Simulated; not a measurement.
# How long does CCSD(T) take for C4H7NSeSi?

C4H7NSeSi (SMILES Nc1cc([SiH3])c[se]1) has 14 atoms, and is taken here as neutral and with spin multiplicity 1. A run at the CCSD(T)/def2-SVP level (155 basis functions) took 3.9 min, on 2 threads of an AMD EPYC (Zen 3). Every run below took under five minutes.

Neighbour distances include: C–Se 1.88 to 1.90 Å, Si–C 1.87 Å, C–N 1.38 Å, C–C 1.37 to 1.44 Å. Single points, run with an electronic-structure code. Each run used 2 threads of an AMD EPYC (Zen 3).

| Method | Basis | Energy (hartree) | Correlation energy (hartree) | Wall time | Notes |
| --- | --- | --- | --- | --- | --- |
| MP2 | def2-TZVPP (343 functions) | −2900.07720 | −1.24858 | 79 s | 19 frozen orbitals |
| CCSD(T) | def2-SVP (155 functions) | −2899.31236 | −1.11956 | 3.9 min | 19 frozen orbitals |

No ratio is drawn from the two times, since the runs differ in settings.

Another geometry was used too. Neighbour distances include: C–Se 1.87 to 1.89 Å, Si–C 1.88 Å, C–N 1.38 Å, C–C 1.36 to 1.42 Å. Single point, run with an electronic-structure code. Settings: def2-SVP (155 functions); no search from other starts. r²SCAN-D4 took 11 s on 2 threads of an AMD EPYC (Zen 3). Result: energy −2901.72125 hartree, HOMO–LUMO gap 3.95 eV.

The CCSD(T)/def2-SVP run was launched with `dft run input.yaml --threads 2 --pin off --max-ram 5220MiB --events-out events.jsonl --progress --plain --runs-dir runs`.

Each time is the wall time of a single run on a shared host, where other jobs can slow it. The times of the program are those of a development build of December 2026. Unless noted, its times include a search for a lower state from other starts. Results belong to these settings; their convergence is not shown here.
